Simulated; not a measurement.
What PBEsol and HSE06 cost for BeGa32Sb32

The system is a supercell of composition BeGa32Sb32 with a charge of +2 per cell. A run at the HSE06 level (65 atoms, 1×1×1 shifted k mesh) took 85 s, on one NVIDIA GB300 GPU and 8 threads of an Arm Neoverse V2. Every run below took under five minutes.

Cell: 65 atoms, edges of 12.227 Å, angles of 90°, 28.12 Å³ per atom. Single point with forces, populations and analysis of states, computed with an electronic-structure code. Settings: plane waves to 420 eV with PAW; a 1×1×1 shifted k mesh; no spin polarisation; symmetry off. HSE06 took 85 s on one NVIDIA GB300 GPU and 8 threads of an Arm Neoverse V2. Result: largest force 0.054 eV/Å.

At one k point in this cell, the results of HSE06 may be off.

Starting cell: 65 atoms, edges of 12.227 Å, angles of 90°, 28.12 Å³ per atom. Its atoms' positions may differ from those above. Relaxation of the atoms, run with an electronic-structure code. Further output: populations. Settings: plane waves to 420 eV with PAW; a 1×1×1 shifted k mesh; no spin polarisation; symmetry off. PBEsol took 25 s on one NVIDIA GB300 GPU and 8 threads of an Arm Neoverse V2. Result: gap 0.59 eV.

The HSE06 run was launched with:
    dft run in.yaml --threads 8 --pin off --max-ram 118750MiB --runs-dir r --events-out ev --progress --plain --backend cuda --devices 0,

Times are wall-clock times, each measured once on a shared host, where other jobs can slow it. Other jobs may have used the GPU too. The program was a development build of December 2026, and later builds may differ in speed. Gaps lie between the cell's highest filled and lowest empty level on the k mesh. Results belong to these settings; their convergence is not shown here.
